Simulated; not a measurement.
# Timings for CH5AlN: PBE, CCSD(T) and more

CH5AlN (SMILES C[N-][AlH2]) has 8 atoms, and is taken here with a charge of −1 and with spin multiplicity 1. A run at the CCSD(T)/def2-TZVPPD level (207 basis functions) finished in 63 s, on 2 threads of an Arm Neoverse V1. Every run below took under five minutes.

Neighbour distances: Al–N 1.71 Å, C–N 1.41 Å, Al–H 1.62 to 1.64 Å, C–H 1.11 to 1.12 Å. Single points, run with an electronic-structure code. Settings: def2-TZVPPD (207 functions). Each run used 2 threads of an Arm Neoverse V1.

| Method | Energy (hartree) | Correlation energy (hartree) | HOMO–LUMO gap (eV) | Wall time | Notes |
| --- | --- | --- | --- | --- | --- |
| PBE-D4 | −338.07794 | – | – | 2.9 s |  |
| r²SCAN-D4 | −338.25045 | – | – | 6.0 s |  |
| B3LYP-D4 | −338.37716 | – | – | 4.3 s |  |
| PBE0-D4 | −338.10380 | – | 4.08 | 4.0 s |  |
| ωB97M-V | −338.26408 | – | – | 13 s |  |
| CCSD(T) | −337.70181 | −0.55173 | – | 63 s | 7 frozen orbitals |

With matching settings and hardware, r²SCAN-D4 took about 2.1 times as long as PBE-D4, ωB97M-V about 4.4 times and CCSD(T) about 22 times.

The CCSD(T) run was launched with `dft run in.yaml --threads 2 --pin off --events-out ev --progress --plain --max-ram 4352MiB`.

Each time is the wall time of a single run on a host shared with other jobs, which makes it rough. The program was a development build of December 2026, and later builds may differ in speed. Unless noted, its times include a search for a lower state from other starts. Results belong to these settings; their convergence is not shown here.
